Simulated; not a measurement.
# How long does CCSD(T) take for CH2O2?

CH2O2 (SMILES O[C]O) has 5 atoms, and is taken here as neutral and with spin multiplicity 3, which need not be its ground state. A run at the CCSD(T)/def2-TZVPP level (121 basis functions) finished in 1.7 min, on 1 thread of an AMD EPYC (Zen 3). Every run below took under five minutes.

Neighbour distances: C–O 1.34 Å, O–H 0.97 to 0.98 Å. Single points, computed with an electronic-structure code. Settings: unrestricted. Hardware for each run: 1 thread of an AMD EPYC (Zen 3).

| Method | Basis | Energy (hartree) | Wall time | Notes |
| --- | --- | --- | --- | --- |
| r²SCAN-D4 | def2-SVP (52 functions) | −189.37087 | 5.1 s | no search from other starts |
| HF | STO-3G (17 functions) | −186.12271 | 0.50 s |  |

No ratio is drawn from the two times, since the runs differ in settings. A busy host probably lengthened the run of r²SCAN-D4/def2-SVP.

Another geometry was used too. Neighbour distances: C–O 1.35 Å, O–H 0.97 Å. Single point, computed with an electronic-structure code. Settings: def2-TZVPP (121 functions); unrestricted. CCSD(T) (3 frozen orbitals) took 1.7 min on 1 thread of an AMD EPYC (Zen 3). Result: energy −189.34811 hartree, correlation energy −0.62080 hartree.

The CCSD(T)/def2-TZVPP run was launched with `dft run input.yaml --threads 1 --pin off --max-ram 2610MiB --events-out events.jsonl --progress --plain --runs-dir runs`.

Each time is the wall time of a single run on a shared host, where other jobs can slow it. The times of the program are those of a development build of December 2026. Unless noted, its times include a search for a lower state from other starts. Results belong to these settings; their convergence is not shown here.
